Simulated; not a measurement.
# What PBE and r²SCAN cost for MgRu3C

The system is a crystal of composition MgRu3C. A relaxation of cell and atoms at the r²SCAN level (5 atoms, 10×10×10 k mesh) took 17 s, on 4 threads of an Intel Xeon Platinum 8488C (Sapphire Rapids). Every run below took under a minute.

Starting cell: 5 atoms, space group Pm-3m, edges of 4.061 Å, angles of 90°, 13.39 Å³ per atom. Relaxations of cell and atoms, run with an electronic-structure code. Settings: no spin polarisation. Hardware for each run: 4 threads of an Intel Xeon Platinum 8488C (Sapphire Rapids).

| Method | Basis | k mesh | Relaxed volume (Å³/atom) | Gap (eV) | Wall time | Notes |
| --- | --- | --- | --- | --- | --- | --- |
| PBE | PAW, 420 eV | 10×10×10 | 13.32 | none | 7.5 s | also fields on a grid |
| PBEsol | PAW, 420 eV | 6×6×6 | 12.94 | none | 3.9 s |  |
| r²SCAN | PAW, 500 eV | 10×10×10 | 13.10 | none | 17 s |  |

No ratio to PBE is drawn for r²SCAN, since the runs differ in settings.

The r²SCAN run was launched with `dft run input.yaml --threads 4 --pin off --max-ram 6144MiB --backend cpu --events-out ev --progress --plain --runs-dir out`.

Times are wall-clock times, each measured once on a shared host, where other jobs can slow it. The times of the program are those of a development build of December 2026. The results hold for the settings shown, and need not be converged.
